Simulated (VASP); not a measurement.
# Timings for NpAs: PBE and r²SCAN

The system is a crystal of composition NpAs. A run at the r²SCAN level (2 atoms, 10×10×10 k mesh) needed 6.6 min in VASP, with 1 MPI rank on an Intel Xeon Platinum 8488C (Sapphire Rapids).

Cell: 2 atoms, space group Pm-3m, edges of 3.503 Å, angles of 90°, 21.49 Å³ per atom. Single points, computed with VASP 6.6.1. Settings: a 10×10×10 k mesh.

| Method | Basis | Gap (eV) | Pressure (GPa) | Net moment (μB) | Wall time | Hardware | Notes |
| --- | --- | --- | --- | --- | --- | --- | --- |
| PBE | PAW (As, Np), 500 eV | none | −7.3 | – | 50 s | 1 MPI rank, AMD EPYC 7R13 (Zen 3) | no spin polarisation; also fields on a grid |
| r²SCAN | PAW (As, Np), 800 eV | none | 5.7 | 3.96 | 6.6 min | 1 MPI rank, Intel Xeon Platinum 8488C (Sapphire Rapids) | spin-polarised; also populations |

No ratio is drawn from the two times, since the runs differ in hardware and settings. The time of r²SCAN includes a first step with PBE, which took 2.3 min. A busy host probably lengthened the runs of PBE and r²SCAN.

Each step of the r²SCAN run was launched with `mpirun -np 1 vasp_std > vasp.out`.

Times are wall-clock times, each measured once on a shared host, where other jobs can slow it. Some runs may not have reached the lowest state. Results belong to these settings; their convergence is not shown here.
